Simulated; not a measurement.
# How long does CCSD(T) take for Al4P4?

Al4P4 has 8 atoms, and is taken here as neutral and with spin multiplicity 3, which need not be its ground state. A run at the CCSD(T)/def2-SVP level (144 basis functions) took 71 s, on 4 threads of an Arm Neoverse N1, building on an earlier run. Every run below took under five minutes.

Neighbour distances: Al–P 2.23 to 2.26 Å, Al–Al 2.76 Å. Single points, computed with an electronic-structure code. Settings: unrestricted; no search from other starts. Each run used 4 threads of an Arm Neoverse N1.

| Method | Basis | Energy (hartree) | Correlation energy (hartree) | Wall time | Notes |
| --- | --- | --- | --- | --- | --- |
| PBE-D4 | def2-TZVP (296 functions) | −2334.19092 | – | 16 s | started from an earlier run |
| revPBE-D4 | def2-TZVP (296 functions) | −2334.89761 | – | 17 s | started from an earlier run |
| r²SCAN-D4 | def2-TZVP (296 functions) | −2335.12543 | – | 45 s | started from an earlier run |
| HF | STO-3G (72 functions) | −2303.55502 | – | 3.7 s |  |
| PBE0-D4 | def2-TZVP (296 functions) | −2334.36617 | – | 64 s | started from an earlier run |
| MP2 | def2-TZVP (296 functions) | −2331.57221 | −0.81857 | 47 s | 40 frozen orbitals; started from an earlier run |
| CCSD(T) | def2-SVP (144 functions) | −2330.71152 | −0.76920 | 71 s | 40 frozen orbitals; started from an earlier run |

No ratio to PBE-D4/def2-TZVP is drawn for the higher levels, because of different settings or a start from an earlier run. ⟨S²⟩ of the unrestricted determinant reaches 2.38, against 2.00 for a pure spin state. The T1 diagnostic reaches 0.051, so coupled cluster is less dependable here than usual.

The CCSD(T)/def2-SVP run was launched with `dft run in.yaml --threads 4 --pin off --events-out ev --progress --plain --max-ram 6963MiB`.

Each time is the wall time of a single run on a host shared with other jobs, which makes it rough. The program was a development build of December 2026, and later builds may differ in speed. Results belong to these settings; their convergence is not shown here.
